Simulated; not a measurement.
# How long does CCSD(T) take for BSiH2Cl?

BSiH2Cl (SMILES [SiH]BCl) has 5 atoms, and is taken here as neutral and with spin multiplicity 1. A run at the CCSD(T)/def2-TZVPP level (143 basis functions) finished in 29 s, on 1 thread of an Arm Neoverse N1. Every run below took under a minute.

Neighbour distances: B–Cl 1.80 Å, B–Si 1.97 Å, Si–H 1.54 Å, B–H 1.20 Å. Single points, computed with an electronic-structure code. Each one ran with 1 thread of an Arm Neoverse N1.

| Method | Basis | Energy (hartree) | Correlation energy (hartree) | HOMO–LUMO gap (eV) | Dipole (D) | Wall time | Notes |
| --- | --- | --- | --- | --- | --- | --- | --- |
| PBE0 | def2-TZVPD (144 functions) | −775.41042 | – | 4.26 | 0.91 | 7.2 s | also forces |
| CCSD(T) | def2-TZVPP (143 functions) | −774.71399 | −0.45498 | – | – | 29 s | 11 frozen orbitals |

No ratio is drawn from the two times, since the runs differ in settings.

Another geometry was used too. Neighbour distances: B–Cl 1.77 Å, B–Si 1.88 Å, Si–H 1.47 Å, B–H 1.18 Å. Single point, computed with an electronic-structure code. Settings: def2-SVP (60 functions); no search from other starts. r²SCAN-D4 took 2.7 s on 1 thread of an AMD EPYC (Zen 3). Result: energy −775.34189 hartree.

The CCSD(T)/def2-TZVPP run was launched with `dft run input.yaml --threads 1 --pin off --max-ram 2610MiB --events-out events.jsonl --progress --plain --runs-dir runs`.

Times are wall-clock times, each measured once on a shared host, where other jobs can slow it. The program was a development build of December 2026, and later builds may differ in speed. Unless noted, its times include a search for a lower state from other starts. Results belong to these settings; their convergence is not shown here.
